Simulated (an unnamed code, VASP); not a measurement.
What r²SCAN cost for Cs3InBr6

The system is a crystal of composition Cs3InBr6. A relaxation of cell and atoms at the r²SCAN+rVV10 level (10 atoms, 4×4×4 k mesh) needed 63 s in the unnamed code, on 4 threads of an Intel Xeon 6975P-C (Granite Rapids).

Starting cell: 10 atoms, space group I4/mmm, edges of 8.666 Å, angles of 121.6°, 121.6° and 87.2°, 44.84 Å³ per atom. Relaxation of cell and atoms, computed with the unnamed code. Settings: plane waves to 500 eV with PAW; a 4×4×4 k mesh; no spin polarisation. r²SCAN+rVV10 took 63 s on 4 threads of an Intel Xeon 6975P-C (Granite Rapids). Result: relaxed volume 45.24 Å³/atom, gap 2.64 eV.

The cell is the same as at the start above. Single point with forces and stress, computed with VASP 6.6.1. Settings: plane waves to 500 eV with PAW (Br, Cs_sv, In_d); a 4×4×4 k mesh; no spin polarisation; PBEsol. Result: gap 2.01 eV, pressure 0.1 GPa, largest force 0.006 eV/Å.

The r²SCAN+rVV10 run was launched with:
    dft run input.yaml --threads 4 --pin off --max-ram 4608MiB --backend cpu --events-out ev --progress --plain --runs-dir out

Times are wall-clock times, each measured once on a host shared with other jobs, which makes it rough. The unnamed code was a development build of December 2026, and later builds may differ in speed. Gaps are read on the k mesh, which can miss the band edges. The results hold for the settings shown, and need not be converged.
